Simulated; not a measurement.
# ZnGa48N48 at 3 levels of theory: results, times and hardware

The system is a supercell of composition ZnGa48N48 with a charge of +2 per cell. A run at the HSE06 level (97 atoms, 1×1×1 shifted k mesh) needed 54 s, on one NVIDIA H100 GPU and 4 threads of an AMD EPYC 7R13 (Zen 3), building on an earlier run. Every run below took under a minute.

Cell: 97 atoms, edges of 11.150, 11.150 and 10.487 Å, angles of 90°, 90° and 120°, 11.64 Å³ per atom. Single points with forces, run with an electronic-structure code. Settings: no spin polarisation. Each one ran with one NVIDIA H100 GPU and 4 threads of an AMD EPYC 7R13 (Zen 3).

| Method | Basis | k mesh | Gap (eV) | Largest force (eV/Å) | Wall time | Notes |
| --- | --- | --- | --- | --- | --- | --- |
| PBE | PAW (an earlier set), 420 eV | 2×2×2 shifted | 2.49 | 0.017 | 20 s | started from an earlier run; also populations and analysis of states |
| r²SCAN | PAW (an earlier set), 500 eV | 1×1×1 shifted | 3.40 | 0.136 | 7.7 s |  |
| HSE06 | PAW (an earlier set), 420 eV | 1×1×1 shifted | 4.25 | 0.214 | 54 s | started from an earlier run; also populations and analysis of states |

No ratio to PBE is drawn for r²SCAN or HSE06, since the runs differ in settings.

Each time is the wall time of a single run on a host shared with other jobs, which makes it rough. Other jobs may have used the GPU too. The times of the program are those of a development build of December 2026. Gaps lie between the cell's highest filled and lowest empty level on the k mesh. Results belong to these settings; their convergence is not shown here.
